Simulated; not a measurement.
# How long does HSE06 take for B48SiN47?

The system is a supercell of composition B48SiN47 with a charge of −1 per cell. A run at the HSE06 level (96 atoms, 1×1×1 shifted k mesh) finished in 10 s, on one NVIDIA GB200 GPU and 8 threads of an Arm Neoverse V2. Every run below took under a minute.

Cell: 96 atoms, edges of 7.623, 8.802 and 8.407 Å, angles of 90°, 5.88 Å³ per atom. Single point with forces, populations and analysis of states, computed with an electronic-structure code. Settings: plane waves to 420 eV with PAW; a 1×1×1 shifted k mesh; no spin polarisation; symmetry off. HSE06 took 10 s on one NVIDIA GB200 GPU and 8 threads of an Arm Neoverse V2. Result: gap 5.25 eV, largest force 0.229 eV/Å.

Starting cell: 96 atoms, edges of 7.623, 8.802 and 8.407 Å, angles of 90°, 5.88 Å³ per atom. Its atoms' positions may differ from those above. Relaxation of the atoms, computed with an electronic-structure code. Further output: populations. Settings: plane waves to 420 eV with PAW; a 1×1×1 shifted k mesh; no spin polarisation; symmetry off. PBEsol took 4.4 s on one NVIDIA GB200 GPU and 8 threads of an Arm Neoverse V2. Result: gap 3.84 eV.

The HSE06 run was launched with `dft run in.yaml --threads 8 --pin off --max-ram 118750MiB --runs-dir r --events-out ev --progress --plain --backend cuda --devices 0, --max-vram 170GiB`.

Times are wall-clock times, each measured once on a host shared with other jobs, which makes it rough. Other jobs may have used the GPU too. The times of the program are those of a development build of December 2026. Gaps lie between the cell's highest filled and lowest empty level on the k mesh. The 1×1×1 mesh is coarse, and a denser one would cost more. Results belong to these settings; their convergence is not shown here.
